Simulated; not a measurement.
SiHOCl2 at 11 levels of theory: results, times and hardware

SiHOCl2 has 5 atoms, and is taken here with a charge of −1 and with spin multiplicity 1. A run at the CCSD(T)/def2-TZVPPD level (207 basis functions) needed 49 s, on 2 threads of an Intel Xeon at 2.8 GHz.

Neighbour distances: Si–Cl 2.17 Å, Si–O 1.55 Å, Si–H 1.50 Å. Single points, run with an electronic-structure code. Settings: def2-TZVP (148 functions). Each run used 1 thread of an AMD EPYC 9R45 (Zen 5).

Method   Energy (hartree)  Correlation energy (hartree)  Wall time  Notes
PBE      −1285.40089       –                             1.3 s
SVWN5    −1281.36060       –                             0.78 s
r²SCAN   −1285.88384       –                             2.7 s
HF       −1283.63652       –                             0.91 s
B3LYP    −1286.05283       –                             1.7 s
PBE0-D4  −1285.50205       –                             1.6 s
ωB97M-V  −1285.92220       –                             6.0 s
B2PLYP   −1285.57679       –                             3.0 s      16 frozen orbitals
MP2      −1284.37429       −0.73777                      1.6 s      16 frozen orbitals

At the same numerical settings on the same kind of machine, ωB97M-V took about 4.7 times as long as PBE, B2PLYP about 2.3 times and MP2 about 1.3 times.

Another geometry was used too. Neighbour distances: Si–Cl 2.13 Å, Si–O 1.54 Å, Si–H 1.49 Å. Single points, computed with an electronic-structure code. Settings: def2-TZVPPD (207 functions). Hardware for each run: 2 threads of an Intel Xeon at 2.8 GHz.

Method   Energy (hartree)  Correlation energy (hartree)  Wall time  Notes
PBE-D4   −1285.41445       –                             2.3 s
CCSD(T)  −1284.46514       −0.82225                      49 s       16 frozen orbitals

On like hardware and at like settings, CCSD(T) took about 21 times as long as PBE-D4.

The CCSD(T)/def2-TZVPPD run was launched with:
    dft run in.yaml --threads 2 --pin off --events-out ev --progress --plain --max-ram 4352MiB

Each time is the wall time of a single run on a host shared with other jobs, which makes it rough. The times of the program are those of a development build of December 2026. Unless noted, its times include a search for a lower state from other starts. The results hold for the settings shown, and need not be converged.
